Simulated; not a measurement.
# How long does HSE06 take for NaGa32O48?

The system is a supercell of composition NaGa32O48. A run at the HSE06 level (81 atoms, 1×1×1 k mesh) took 6.3 min, on 8 threads of an Arm Neoverse V2, building on an earlier run. Every run below took under ten minutes.

Cell: 81 atoms, edges of 10.798 Å, angles of 55.9°, 9.94 Å³ per atom. Single points with forces, run with an electronic-structure code. Settings: spin-polarised; total moment held. Each one ran with 8 threads of an Arm Neoverse V2.

| Method | Basis | k mesh | Gap (eV) | Largest force (eV/Å) | Net moment (μB) | Wall time | Notes |
| --- | --- | --- | --- | --- | --- | --- | --- |
| PBE | PAW (an earlier set), 420 eV | 2×2×2 shifted | none | 0.056 | 1.00 | 3.2 min | started from an earlier run; also populations, field gradients and analysis of states |
| r²SCAN | PAW (an earlier set), 500 eV | 1×1×1 | 0.06 | 0.117 | 1.00 | 40 s |  |
| HSE06 | PAW (an earlier set), 420 eV | 1×1×1 | 0.32 | 0.142 | 1.00 | 6.3 min | started from an earlier run; also populations, field gradients and analysis of states |

No ratio to PBE is drawn for r²SCAN or HSE06, since the runs differ in settings. At one k point in this cell, the results of HSE06 may be off.

The HSE06 run was launched with `dft run input.yaml --threads 8 --pin off --max-ram 19783MiB --backend cpu --events-out ev --progress --plain --runs-dir out`.

Each time is the wall time of a single run on a host shared with other jobs, which makes it rough. The program was a development build of December 2026, and later builds may differ in speed. With spin, its times can include a search for a lower state. Gaps lie between the cell's highest filled and lowest empty level on the k mesh. The 1×1×1 mesh is coarse, and a denser one would cost more. Results belong to these settings; their convergence is not shown here.
